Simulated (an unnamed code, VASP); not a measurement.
# Ge4Se4: results and run times by method

The system is a slab of composition Ge4Se4. A run at the HSE06 level (8 atoms, 5×5×1 k mesh) finished in 63 s in the unnamed code, on 8 threads of an AMD EPYC 7R43 (Zen 3), building on an earlier run.

Cell: 8 atoms, edges of 3.830, 4.380 and 22.179 Å, angles of 90°. Single points, run with the unnamed code. Settings: plane waves to 420 eV with PAW; a 5×5×1 k mesh; no spin polarisation. Each run used 8 threads of an AMD EPYC 7R43 (Zen 3).
- PBE: 2.8 s; gap 0.88 eV
- HSE06 (started from an earlier run): 63 s; gap 1.38 eV

No cost ratio is given, since the runs differ in settings. The gap is 0.50 eV wider with HSE06 than with PBE.

Another structure of this composition: 8 atoms, edges of 3.830, 4.380 and 24.179 Å, angles of 90°. Single points with forces and stress, computed with VASP 6.6.1. Settings: a 10×10×1 k mesh; no spin polarisation.
- LDA (plane waves to 410 eV with PAW (Ge_d, Se)): gap 0.81 eV, largest force 0.283 eV/Å
- r²SCAN (plane waves to 450 eV with PAW (Ge_d, Se)): gap 1.12 eV, largest force 0.299 eV/Å

The HSE06 run was launched with `dft run input.yaml --threads 8 --pin off --max-ram 22528MiB --backend cpu --events-out ev --progress --plain --runs-dir out`.

Times are wall-clock times, each measured once on a host shared with other jobs, which makes it rough. The times of the unnamed code are those of a development build of December 2026. Gaps lie between the cell's highest filled and lowest empty level on the k mesh. The results hold for the settings shown, and need not be converged.
